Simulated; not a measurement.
# What PBE and r²SCAN cost for Cs2MgP4H8O16

The system is a periodic cell of composition Cs2MgP4H8O16. A run at the r²SCAN level (31 atoms, 3×3×3 k mesh) finished in 2.6 min, on 1 thread of an Arm Neoverse V1. Every run below took under five minutes.

Cell: 31 atoms, space group P-1, edges of 7.093, 7.461 and 8.023 Å, angles of 83.8°, 68.6° and 87.9°, 12.67 Å³ per atom. Single points with forces, stress, populations and field gradients, run with an electronic-structure code. Settings: a 3×3×3 k mesh; no spin polarisation. Hardware for each run: 1 thread of an Arm Neoverse V1.

| Method | Basis | Gap (eV) | Pressure (GPa) | Largest force (eV/Å) | Wall time | Notes |
| --- | --- | --- | --- | --- | --- | --- |
| PBE | PAW, 420 eV | 5.44 | 1.2 | 0.018 | 83 s | also fields on a grid |
| r²SCAN | PAW, 500 eV | 6.06 | −2.8 | 0.707 | 2.6 min |  |

No cost ratio is given, since the runs differ in settings.

The r²SCAN run was launched with `dft run input.yaml --threads 1 --pin off --max-ram 3072MiB --backend cpu --events-out ev --progress --plain --runs-dir out`.

Times are wall-clock times, each measured once on a shared host, where other jobs can slow it. The times of the program are those of a development build of December 2026. Gaps are read on the k mesh, which can miss the band edges. The results hold for the settings shown, and need not be converged.
